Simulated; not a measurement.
# SnGeSiH2F: results and run times by method

SnGeSiH2F has 6 atoms, and is taken here with a charge of +1 and with spin multiplicity 1. A run at the r²SCAN-D4/def2-SVP level (100 basis functions) took 2.6 s, on 1 thread of an Intel Xeon Platinum 8375C (Ice Lake). Every run below took under ten seconds.

Neighbour distances: Sn–Ge 2.64 Å, Ge–Si 2.54 Å, Si–F 1.62 Å, Ge–H 1.82 to 1.85 Å. Single points, run with an electronic-structure code. Each run used 1 thread of an Intel Xeon Platinum 8375C (Ice Lake).
- r²SCAN-D4 (def2-SVP, 100 functions; no search from other starts; core potential): 2.6 s; energy −2681.14795 hartree, HOMO–LUMO gap 1.85 eV
- HF (STO-3G, 61 functions): 1.6 s; energy −8399.59264 hartree

No ratio is drawn from the two times, since the runs differ in settings.

The r²SCAN-D4/def2-SVP run was launched with `dft run input.yaml --threads 1 --pin off --max-ram 2610MiB --events-out events.jsonl --progress --plain --runs-dir runs`.

Times are wall-clock times, each measured once on a host shared with other jobs, which makes it rough. The times of the program are those of a development build of December 2026. Unless noted, its times include a search for a lower state from other starts. The results hold for the settings shown, and need not be converged.
